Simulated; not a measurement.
# How long does HSE06 take for CaGa63As63?

The system is a supercell of composition CaGa63As63. A run at the HSE06 level (127 atoms, 1×1×1 k mesh) took 61 s, on one NVIDIA H100 GPU and 4 threads of an AMD EPYC 7R13 (Zen 3), building on an earlier run. Every run below took under five minutes.

Cell: 127 atoms, edges of 16.023 Å, angles of 60°, 22.90 Å³ per atom. Single points with forces, computed with an electronic-structure code. Settings: no spin polarisation. Each run used one NVIDIA H100 GPU and 4 threads of an AMD EPYC 7R13 (Zen 3).
- PBE (plane waves to 420 eV with PAW (an earlier set); 2×2×2 shifted mesh; started from an earlier run; also populations and analysis of states): 76 s; gap 0.39 eV, largest force 0.105 eV/Å
- r²SCAN (plane waves to 500 eV with PAW (an earlier set); 2×2×2 shifted mesh): 28 s; gap 0.54 eV, largest force 0.194 eV/Å
- HSE06 (plane waves to 420 eV with PAW (an earlier set); 1×1×1 mesh; started from an earlier run; also populations and analysis of states): 61 s; largest force 0.285 eV/Å

No ratio to PBE is drawn for r²SCAN or HSE06, since the runs differ in settings. At one k point in this cell, the results of HSE06 may be off.

Times are wall-clock times, each measured once on a host shared with other jobs, which makes it rough. Other jobs may have used the GPU too. The program was a development build of December 2026, and later builds may differ in speed. Gaps lie between the cell's highest filled and lowest empty level on the k mesh. Results belong to these settings; their convergence is not shown here.
